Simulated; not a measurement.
# How long does r²SCAN take for Ca2Ti3O8?

The system is a crystal of composition Ca2Ti3O8. A run at the r²SCAN level (13 atoms, 5×5×5 k mesh) finished in 37 s, on 1 thread of an AMD EPYC 9R14 (Zen 4). Every run below took under a minute.

Cell: 13 atoms, space group C2/m, edges of 6.352, 6.352 and 5.062 Å, angles of 107.9°, 107.9° and 57.2°, 12.37 Å³ per atom. Single points with forces, stress, populations, fields on a grid and field gradients, run with an electronic-structure code. Settings: a 5×5×5 k mesh; no spin polarisation. Hardware for each run: 1 thread of an AMD EPYC 9R14 (Zen 4).
- PBE (plane waves to 420 eV with PAW): 19 s; gap 2.88 eV, pressure 2.5 GPa, largest force 0.169 eV/Å
- r²SCAN (plane waves to 500 eV with PAW): 37 s; gap 3.28 eV, pressure −1.2 GPa, largest force 0.149 eV/Å

No cost ratio is given, since the runs differ in settings.

The r²SCAN run was launched with `dft run input.yaml --threads 1 --pin off --max-ram 2560MiB --backend cpu --events-out ev --progress --plain --runs-dir out`.

Each time is the wall time of a single run on a shared host, where other jobs can slow it. The program was a development build of December 2026, and later builds may differ in speed. Gaps are read on the k mesh, which can miss the band edges. The results hold for the settings shown, and need not be converged.
